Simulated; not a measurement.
# What PBE and CCSD(T) cost for NiH2S2

NiH2S2 has 5 atoms, and is taken here as neutral and with spin multiplicity 3, which need not be its ground state. A run at the CCSD(T)/def2-TZVP level (131 basis functions) needed 50 s, on 4 threads of an Arm Neoverse V2, building on an earlier run. Every run below took under a minute.

Neighbour distances: Ni–S 2.14 Å, S–H 1.35 Å. Single points, computed with an electronic-structure code. Settings: unrestricted; no search from other starts. Each run used 4 threads of an Arm Neoverse V2.

| Method | Basis | Energy (hartree) | Correlation energy (hartree) | Wall time | Notes |
| --- | --- | --- | --- | --- | --- |
| BLYP-D4 | def2-TZVP (131 functions) | −2306.09904 | – | 3.6 s | started from an earlier run |
| PBE-D4 | def2-TZVP (131 functions) | −2305.42828 | – | 3.5 s | started from an earlier run |
| r²SCAN-D4 | def2-TZVP (131 functions) | −2305.93896 | – | 8.0 s | started from an earlier run |
| HF | def2-TZVP (131 functions) | −2303.17665 | – | 1.6 s | started from an earlier run |
| B3LYP-D4 | 6-31G (57 functions) | −2305.70047 | – | 2.7 s |  |
| ωB97M-V | def2-TZVP (131 functions) | −2305.85582 | – | 13 s | started from an earlier run |
| ωB97X-V | def2-TZVP (131 functions) | −2305.70681 | – | 11 s | started from an earlier run |
| PBE-QIDH | def2-TZVP (131 functions) | −2305.10312 | – | 4.7 s | 15 frozen orbitals; started from an earlier run |
| RPA@PBE | def2-TZVP (131 functions) | −2304.44612 | −1.44675 | 2.5 s | 15 frozen orbitals; started from an earlier run |
| CCSD(T) | def2-TZVP (131 functions) | −2304.10187 | −0.92521 | 50 s | 15 frozen orbitals; started from an earlier run |

No ratio to PBE-D4/def2-TZVP is drawn for the higher levels, because of different settings or a start from an earlier run.

The CCSD(T)/def2-TZVP run was launched with `dft run in.yaml --threads 4 --pin off --events-out ev --progress --plain --max-ram 3916MiB`.

Times are wall-clock times, each measured once on a host shared with other jobs, which makes it rough. The times of the program are those of a development build of December 2026. Results belong to these settings; their convergence is not shown here.
